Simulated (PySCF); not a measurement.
# The cost of calculations on C6H10S

C6H10S (SMILES CC=CC=CSC) has 17 atoms, and is taken here as neutral and with spin multiplicity 1. An NMR calculation at the PBE0/6-31G level (87 basis functions) finished in 9.2 s in PySCF, on 1 thread of an Intel Xeon Platinum 8488C (Sapphire Rapids). Every run below took under a minute.

Neighbour distances: C–S 1.75 to 1.82 Å, C–C 1.33 to 1.49 Å, C–H 1.08 to 1.09 Å. NMR calculations, computed with PySCF 2.14.0 (with in-house routines). Settings: density fitting. Each one ran with 1 thread of an Intel Xeon Platinum 8488C (Sapphire Rapids).
- B97-D (cc-pVDZ, 152 functions): 27 s; mean C shielding 105.5 ppm, mean H shielding 28.35 ppm, HOMO–LUMO gap 3.30 eV
- HCTH407 (6-311G**, 194 functions): 37 s; mean C shielding 95.2 ppm, mean H shielding 28.36 ppm, HOMO–LUMO gap 3.30 eV
- PBE0 (6-31G, 87 functions): 9.2 s; mean C shielding 111.4 ppm, mean H shielding 29.33 ppm, HOMO–LUMO gap 5.24 eV

No ratio to B97-D/cc-pVDZ is drawn for PBE0/6-31G, since the runs differ in settings.

Times are wall-clock times, each measured once on a host shared with other jobs, which makes it rough. Results belong to these settings; their convergence is not shown here.
